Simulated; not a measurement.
C30F2 at 2 levels of theory: results, times and hardware

The system is a slab of composition C30F2. A run at the HSE06 level (32 atoms, 4×4×1 k mesh) finished in 96 s, on 7 threads of an Arm Neoverse V2.

Cell: 32 atoms, edges of 2.513, 2.513 and 44.738 Å, angles of 90°, 90° and 120°. Single points with forces, populations and analysis of states, computed with an electronic-structure code. Settings: a 4×4×1 k mesh; no spin polarisation. Hardware for each run: 7 threads of an Arm Neoverse V2.

Method  Basis        Gap (eV)  Largest force (eV/Å)  Wall time
r²SCAN  PAW, 500 eV  4.73      0.177                 12 s
HSE06   PAW, 420 eV  5.77      0.477                 96 s

No ratio is drawn from the two times, since the runs differ in settings.

Times are wall-clock times, each measured once on a shared host, where other jobs can slow it. The times of the program are those of a development build of December 2026. Gaps lie between the cell's highest filled and lowest empty level on the k mesh. The 4×4×1 mesh is coarse, and a denser one would cost more. Results belong to these settings; their convergence is not shown here.
